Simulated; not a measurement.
What r²SCAN and CCSD(T) cost for C5H10N2

C5H10N2 (SMILES N=C1CCCC1N) has 17 atoms, and is taken here as neutral and with spin multiplicity 1. A run at the CCSD(T)/def2-SVP level (148 basis functions) needed 23 s, on 2 threads of an Intel Xeon 6975P-C (Granite Rapids). Every run below took under a minute.

Neighbour distances: C–N 1.27 to 1.45 Å, C–C 1.52 to 1.54 Å, N–H 1.02 to 1.03 Å, C–H 1.10 to 1.11 Å. Single points, run with an electronic-structure code. Each one ran with 2 threads of an Intel Xeon 6975P-C (Granite Rapids).

Method   Basis                       Energy (hartree)  Correlation energy (hartree)  Wall time  Notes
MP2      def2-TZVPP (357 functions)  −305.41352        −1.25343                      11 s       7 frozen orbitals
CCSD(T)  def2-SVP (148 functions)    −304.94827        −1.12808                      23 s       7 frozen orbitals

No cost ratio is given, since the runs differ in settings.

Another geometry was used too. Neighbour distances: C–N 1.26 to 1.45 Å, C–C 1.51 to 1.53 Å, N–H 1.01 to 1.02 Å, C–H 1.09 to 1.11 Å. Single point, run with an electronic-structure code. Settings: def2-SVP (148 functions); no search from other starts. r²SCAN-D4 took 1.9 s on 2 threads of an Intel Xeon 6975P-C (Granite Rapids). Result: energy −305.63309 hartree, HOMO–LUMO gap 4.47 eV.

The CCSD(T)/def2-SVP run was launched with:
    dft run input.yaml --threads 2 --pin off --max-ram 5220MiB --events-out events.jsonl --progress --plain --runs-dir runs

Each time is the wall time of a single run on a shared host, where other jobs can slow it. The times of the program are those of a development build of December 2026. Unless noted, its times include a search for a lower state from other starts. The results hold for the settings shown, and need not be converged.
